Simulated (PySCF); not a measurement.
# Timings for EuN2H4: M06-L and CAM-B3LYP

EuN2H4 has 7 atoms, and is taken here with a charge of +1 and with spin multiplicity 1. A run at the CAM-B3LYP level (81 basis functions) finished in 4.5 s in PySCF, on 2 threads of an Arm Neoverse V1, building on an earlier run. Every run below took under ten seconds.

Neighbour distances: Eu–N 2.10 Å, Eu–H 2.81 Å, N–H 1.02 Å. Single points with forces, computed with PySCF 2.14.0. Settings: Eu lcecp-1-SVP with ECP52, N def2-SVP, H def2-SVP (81 functions); density fitting; 6 f electrons in the core, outside the multiplicity; started from an earlier run. Hardware for each run: 2 threads of an Arm Neoverse V1.

| Method | Energy (hartree) | HOMO–LUMO gap (eV) | Wall time |
| --- | --- | --- | --- |
| M06-L | −146.96549 | 4.08 | 5.4 s |
| CAM-B3LYP | −146.87918 | 7.08 | 4.5 s |

No ratio is drawn from the two times, because of a start from an earlier run.

The CAM-B3LYP run was launched with `OMP_NUM_THREADS=2 python run.py`.

Times are wall-clock times, each measured once on a host shared with other jobs, which makes it rough. The results hold for the settings shown, and need not be converged.
